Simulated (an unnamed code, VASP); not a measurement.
BiSb at 2 levels of theory: results, times and hardware

The system is a crystal of composition BiSb. A relaxation of cell and atoms at the r²SCAN+rVV10 level (2 atoms, 6×6×6 k mesh) needed 8.1 min in VASP, with 1 MPI rank on an Intel Xeon.

Starting cell: 2 atoms, space group F-43m, edges of 4.973 Å, angles of 60°, 43.49 Å³ per atom. Relaxation of cell and atoms, run with VASP 6.6.1. Settings: plane waves to 550 eV with PAW (Bi_d, Sb); a 6×6×6 k mesh; no spin polarisation. r²SCAN+rVV10 took 8.1 min with 1 MPI rank on an Intel Xeon. Result: relaxed volume 44.04 Å³/atom, no gap.

The time of r²SCAN+rVV10 includes a first relaxation with PBE, which took 53 s.

Starting cell: 2 atoms, space group F-43m, edges of 4.394 Å, angles of 60°, 30.00 Å³ per atom. Relaxation of cell and atoms, computed with the unnamed code. Settings: plane waves to 420 eV with PAW; a 12×12×12 k mesh; no spin polarisation; PBEsol on 1 thread of an Arm Neoverse V2. Result: relaxed volume 43.28 Å³/atom, no gap.

Each step of the r²SCAN+rVV10 run was launched with:
    mpirun -np 1 vasp_std > vasp.out

Each time is the wall time of a single run on a shared host, where other jobs can slow it. The unnamed code was a development build of December 2026. The results hold for the settings shown, and need not be converged.
